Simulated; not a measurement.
How long does RPA@PBE take for Ag3F3?

Ag3F3 has 6 atoms, and is taken here with a charge of −1 and with spin multiplicity 2. A run at the RPA@PBE/def2-TZVPD level (240 basis functions) needed 9.5 s, on 4 threads of an Intel Xeon 6975P-C (Granite Rapids), building on an earlier run. Every run below took under a minute.

Neighbour distances: Ag–Ag 2.78 to 3.27 Å, Ag–F 2.03 to 2.14 Å. Single points, computed with an electronic-structure code. Settings: def2-TZVPD (240 functions); unrestricted; no search from other starts; core potential; started from an earlier run. Each one ran with 4 threads of an Intel Xeon 6975P-C (Granite Rapids).

Method     Energy (hartree)  Correlation energy (hartree)  Wall time  Notes
PBE-D4     −740.58903        –                             3.2 s      also forces
r²SCAN-D4  −740.85083        –                             5.5 s
B3LYP-D4   −740.98587        –                             6.0 s
PBE0-D4    −740.50256        –                             7.0 s
ωB97M-V    −740.53228        –                             15 s
MP2        −739.17276        −2.26829                      6.0 s      3 frozen orbitals
RPA@PBE    −739.87154        −3.11498                      9.5 s      3 frozen orbitals

No ratio to PBE-D4 is drawn for the higher levels, since the runs differ in settings.

The RPA@PBE run was launched with:
    dft run in.yaml --threads 4 --pin off --events-out ev --progress --plain --max-ram 4787MiB

Times are wall-clock times, each measured once on a shared host, where other jobs can slow it. The program was a development build of December 2026, and later builds may differ in speed. The results hold for the settings shown, and need not be converged.
